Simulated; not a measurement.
# What r²SCAN and CCSD(T) cost for C4H9BrSi

C4H9BrSi (SMILES C=CC(Br)[SiH2]C) has 15 atoms, and is taken here as neutral and with spin multiplicity 1. A run at the CCSD(T)/def2-SVP level (151 basis functions) needed 59 s, on 2 threads of an Arm Neoverse V2. Every run below took under five minutes.

Neighbour distances include: C–Br 1.98 Å, Si–C 1.87 to 1.91 Å, C–C 1.34 to 1.48 Å, Si–H 1.49 to 1.50 Å. Single points, computed with an electronic-structure code. Each one ran with 2 threads of an Arm Neoverse V2.

| Method | Basis | Energy (hartree) | Correlation energy (hartree) | Wall time | Notes |
| --- | --- | --- | --- | --- | --- |
| MP2 | def2-TZVPP (340 functions) | −3019.19732 | −1.07886 | 17 s | 18 frozen orbitals |
| CCSD(T) | def2-SVP (151 functions) | −3018.50820 | −0.98150 | 59 s | 18 frozen orbitals |

No cost ratio is given, since the runs differ in settings.

Another geometry was used too. Neighbour distances include: C–Br 1.98 Å, Si–C 1.89 to 1.93 Å, C–C 1.32 to 1.48 Å, Si–H 1.46 to 1.47 Å. Single point, computed with an electronic-structure code. Settings: def2-SVP (151 functions); no search from other starts. r²SCAN-D4 took 3.3 s on 2 threads of an Arm Neoverse V2. Result: energy −3020.82345 hartree, HOMO–LUMO gap 4.97 eV.

The CCSD(T)/def2-SVP run was launched with `dft run input.yaml --threads 2 --pin off --max-ram 5220MiB --events-out events.jsonl --progress --plain --runs-dir runs`.

Times are wall-clock times, each measured once on a shared host, where other jobs can slow it. The program was a development build of December 2026, and later builds may differ in speed. Unless noted, its times include a search for a lower state from other starts. The results hold for the settings shown, and need not be converged.
